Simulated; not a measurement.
# What PBE and CCSD(T) cost for CH6GeO2Si

CH6GeO2Si (SMILES [OH][GeH]1[CH2]O[SiH2]1) has 11 atoms, and is taken here as neutral and with spin multiplicity 1. A run at the CCSD(T)/def2-TZVPP level (267 basis functions) took 6.6 min, on 4 threads of an Arm Neoverse V1.

Neighbour distances include: Ge–Si 2.38 Å, Ge–O 1.79 Å, Ge–C 2.01 Å, Si–O 1.67 Å. Single points, run with an electronic-structure code. Each one ran with 4 threads of an Arm Neoverse V1.

| Method | Basis | Energy (hartree) | Correlation energy (hartree) | HOMO–LUMO gap (eV) | Dipole (D) | Wall time | Notes |
| --- | --- | --- | --- | --- | --- | --- | --- |
| PBE-D4 | def2-TZVPP (267 functions) | −2558.10728 | – | 4.79 | 1.98 | 3.7 s | also forces |
| r²SCAN-D4 | def2-TZVPP (267 functions) | −2558.64784 | – | 5.36 | 2.01 | 7.5 s | also forces |
| B3LYP-D4 | def2-TZVPP (267 functions) | −2558.86261 | – | 6.41 | 2.11 | 8.0 s | also forces |
| PBE0-D4 | def2-TZVPP (267 functions) | −2558.19271 | – | 6.81 | – | 5.5 s |  |
| ωB97X-V | def2-TZVPP (267 functions) | −2558.48116 | – | 11.04 | – | 13 s |  |
| B2PLYP | def2-TZVPP (267 functions) | −2558.15539 | – | – | – | 9.0 s | 17 frozen orbitals |
| MP2 | def2-QZVPP (510 functions) | −2556.90596 | −1.34127 | – | – | 37 s | 17 frozen orbitals |
| CCSD(T) | def2-TZVPP (267 functions) | −2556.59343 | −1.08887 | – | – | 6.6 min | 17 frozen orbitals |

On like hardware and at like settings, r²SCAN-D4/def2-TZVPP took about 2.0 times as long as PBE-D4/def2-TZVPP, and B3LYP-D4/def2-TZVPP about 2.2 times. No ratio to PBE-D4/def2-TZVPP is drawn for the other higher levels, since the runs differ in settings.

The CCSD(T)/def2-TZVPP run was launched with `dft run in.yaml --threads 4 --pin off --events-out ev --progress --plain --max-ram 10444MiB`.

Times are wall-clock times, each measured once on a host shared with other jobs, which makes it rough. The program was a development build of December 2026, and later builds may differ in speed. Unless noted, its times include a search for a lower state from other starts. The results hold for the settings shown, and need not be converged.
